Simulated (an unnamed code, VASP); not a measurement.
How long does r²SCAN take for Al26?

The system is a supercell of composition Al26. A relaxation of the atoms at the r²SCAN level (26 atoms, 8×8×8 k mesh) finished in 2.1 min in the unnamed code, on 8 threads of an Intel Xeon Platinum 8488C (Sapphire Rapids).

Starting cell: 26 atoms, edges of 8.465 Å, angles of 60°, 16.50 Å³ per atom. Relaxation of the atoms, run with the unnamed code. Settings: plane waves to 500 eV with PAW; an 8×8×8 k mesh; no spin polarisation. r²SCAN took 2.1 min on 8 threads of an Intel Xeon Platinum 8488C (Sapphire Rapids). Result: no gap.

Another structure of this composition, at the start: 26 atoms, edges of 8.518 Å, angles of 60°, 16.81 Å³ per atom. Relaxation of the atoms, run with VASP 6.6.1. Settings: plane waves to 520 eV with PAW (Al); a 4×4×4 k mesh; no spin polarisation; PBEsol with 1 MPI rank on an AMD EPYC (Zen 5). Result: no gap.

The r²SCAN run was launched with:
    dft run input.yaml --threads 8 --pin off --max-ram 20480MiB --backend cpu --events-out ev --progress --plain --runs-dir out

Times are wall-clock times, each measured once on a host shared with other jobs, which makes it rough. The times of the unnamed code are those of a development build of December 2026. Results belong to these settings; their convergence is not shown here.
